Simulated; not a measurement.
# What PBE and CCSDT(Q) cost for AsN2H

AsN2H has 4 atoms, and is taken here with a charge of +1 and with spin multiplicity 4, which need not be its ground state. A run at the CCSDT(Q)/cc-pVDZ level (60 basis functions) needed 2.2 min, on 1 thread of an Arm Neoverse V1. Every run below took under five minutes.

Neighbour distances: As–N 1.72 Å, As–H 1.51 Å. Single points, run with an electronic-structure code. Settings: unrestricted. Hardware for each run: 1 thread of an Arm Neoverse V1.

| Method | Basis | Energy (hartree) | Correlation energy (hartree) | Wall time | Notes |
| --- | --- | --- | --- | --- | --- |
| LDA | cc-pVDZ (60 functions) | −2341.17243 | – | 0.99 s |  |
| PBE | cc-pVDZ (60 functions) | −2344.91774 | – | 1.9 s |  |
| r²SCAN | cc-pVDZ (60 functions) | −2345.31086 | – | 5.5 s |  |
| HF | cc-pVDZ (60 functions) | −2343.17651 | – | 2.9 s |  |
| B3LYP | cc-pVDZ (60 functions) | −2345.40769 | – | 2.8 s |  |
| PBE0 | cc-pVDZ (60 functions) | −2344.97393 | – | 3.0 s |  |
| ωB97M-V | cc-pVDZ (60 functions) | −2345.20465 | – | 13 s |  |
| B2PLYP | cc-pVDZ (60 functions) | −2344.84598 | – | 3.8 s | 16 frozen orbitals |
| MP2 | STO-3G (29 functions) | −2317.08173 | −0.06248 | 0.69 s | 16 frozen orbitals |
| RPA@PBE | cc-pVDZ (60 functions) | −2343.69681 | −0.61131 | 4.3 s | 16 frozen orbitals |
| BCCD | cc-pVDZ (60 functions) | −2343.52196 | −0.34545 | 16 s | 16 frozen orbitals |
| CCSD(T) | cc-pVDZ (60 functions) | −2343.53977 | −0.36326 | 16 s | 16 frozen orbitals |
| CCSDT(Q) | cc-pVDZ (60 functions) | −2343.54526 | −0.36875 | 2.2 min | 16 frozen orbitals |

No ratio to PBE/cc-pVDZ is drawn for the higher levels, because of different settings or searches for a lower state. ⟨S²⟩ of the unrestricted determinant reaches 4.42, against 3.75 for a pure spin state. CCSDT(Q)/cc-pVDZ lies 5.49 millihartree below CCSD(T)/cc-pVDZ. The T1 diagnostic reaches 0.059, so coupled cluster is less dependable here than usual.

The CCSDT(Q)/cc-pVDZ run was launched with `dft run in.yaml --threads 1 --pin off --events-out ev --progress --plain --max-ram 2393MiB`.

Each time is the wall time of a single run on a host shared with other jobs, which makes it rough. The program was a development build of December 2026, and later builds may differ in speed. Unless noted, its times include a search for a lower state from other starts. Results belong to these settings; their convergence is not shown here.
